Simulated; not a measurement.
How long does CCSD(T) take for C3H5BrN2Si?

C3H5BrN2Si (SMILES [SiH3]n1cnc(Br)c1) has 12 atoms, and is taken here as neutral and with spin multiplicity 1. A run at the CCSD(T)/def2-SVP level (145 basis functions) needed 4.1 min, on 2 threads of an AMD EPYC (Zen 3). Every run below took under five minutes.

Neighbour distances include: C–Br 1.87 Å, Si–N 1.78 Å, C–N 1.31 to 1.39 Å, C–C 1.38 Å. Single points, computed with an electronic-structure code. Each one ran with 2 threads of an AMD EPYC (Zen 3).

Method   Basis                       Energy (hartree)  Correlation energy (hartree)  Wall time  Notes
MP2      def2-TZVPP (315 functions)  −3088.13120       −1.27369                      1.7 min    19 frozen orbitals
CCSD(T)  def2-SVP (145 functions)    −3087.30514       −1.12146                      4.1 min    19 frozen orbitals

No ratio is drawn from the two times, since the runs differ in settings.

Another geometry was used too. Neighbour distances include: C–Br 1.87 Å, Si–N 1.76 Å, C–N 1.30 to 1.37 Å, C–C 1.36 Å. Single point, computed with an electronic-structure code. Settings: def2-SVP (145 functions); no search from other starts. r²SCAN-D4 took 15 s on 2 threads of an AMD EPYC (Zen 3). Result: energy −3089.75134 hartree, HOMO–LUMO gap 5.06 eV.

The CCSD(T)/def2-SVP run was launched with:
    dft run input.yaml --threads 2 --pin off --max-ram 5220MiB --events-out events.jsonl --progress --plain --runs-dir runs

Times are wall-clock times, each measured once on a shared host, where other jobs can slow it. The program was a development build of December 2026, and later builds may differ in speed. Unless noted, its times include a search for a lower state from other starts. The results hold for the settings shown, and need not be converged.
